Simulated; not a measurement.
# BSiH4O at 6 levels of theory: results, times and hardware

BSiH4O has 7 atoms, and is taken here with a charge of +1 and with spin multiplicity 1. A run at the CCSD(T)/def2-TZVPP level (160 basis functions) took 10 s, on 2 threads of an Intel Xeon Platinum 8488C (Sapphire Rapids). Every run below took under a minute.

Neighbour distances: Si–O 1.79 Å, B–O 1.22 Å, Si–H 1.47 Å, B–H 1.17 Å. Single points, run with an electronic-structure code. Settings: def2-TZVPP (160 functions). Each one ran with 2 threads of an Intel Xeon Platinum 8488C (Sapphire Rapids).

| Method | Energy (hartree) | Correlation energy (hartree) | HOMO–LUMO gap (eV) | Wall time | Notes |
| --- | --- | --- | --- | --- | --- |
| PBE-D4 | −391.50344 | – | – | 1.1 s |  |
| r²SCAN-D4 | −391.69958 | – | – | 1.7 s |  |
| B3LYP-D4 | −391.82362 | – | – | 1.4 s |  |
| PBE0-D4 | −391.54085 | – | 8.53 | 1.2 s |  |
| ωB97M-V | −391.72524 | – | – | 3.4 s |  |
| CCSD(T) | −391.14256 | −0.47060 | – | 10 s | 7 frozen orbitals |

On like hardware and at like settings, r²SCAN-D4 took about 1.6 times as long as PBE-D4, ωB97M-V about 3.2 times and CCSD(T) about 9.5 times.

The CCSD(T) run was launched with `dft run in.yaml --threads 2 --pin off --events-out ev --progress --plain --max-ram 4352MiB`.

Each time is the wall time of a single run on a shared host, where other jobs can slow it. The program was a development build of December 2026, and later builds may differ in speed. Unless noted, its times include a search for a lower state from other starts. The results hold for the settings shown, and need not be converged.
